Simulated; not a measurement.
# What PBE and CCSD(T) cost for C2H6BO

C2H6BO has 10 atoms, and is taken here with a charge of +1 and with spin multiplicity 1. A run at the CCSD(T)/def2-TZVPP level (208 basis functions) needed 84 s, on 2 threads of an Arm Neoverse V2.

Neighbour distances include: C–O 1.54 Å, C–C 1.48 Å, B–C 1.52 to 1.53 Å, O–H 0.97 Å. Single points, computed with an electronic-structure code. Settings: def2-TZVPP (208 functions). Hardware for each run: 2 threads of an Arm Neoverse V2.

| Method | Energy (hartree) | Correlation energy (hartree) | HOMO–LUMO gap (eV) | Wall time | Notes |
| --- | --- | --- | --- | --- | --- |
| PBE-D4 | −179.36542 | – | – | 2.5 s |  |
| r²SCAN-D4 | −179.48918 | – | – | 4.6 s |  |
| B3LYP-D4 | −179.60843 | – | – | 2.8 s |  |
| PBE0-D4 | −179.38334 | – | 6.65 | 3.0 s |  |
| ωB97M-V | −179.51214 | – | – | 9.5 s |  |
| CCSD(T) | −179.21521 | −0.72176 | – | 84 s | 4 frozen orbitals |

At the same numerical settings on the same kind of machine, r²SCAN-D4 took about 1.9 times as long as PBE-D4, ωB97M-V about 3.9 times and CCSD(T) about 34 times.

The CCSD(T) run was launched with `dft run in.yaml --threads 2 --pin off --events-out ev --progress --plain --max-ram 4352MiB`.

Each time is the wall time of a single run on a shared host, where other jobs can slow it. The times of the program are those of a development build of December 2026. Unless noted, its times include a search for a lower state from other starts. Results belong to these settings; their convergence is not shown here.
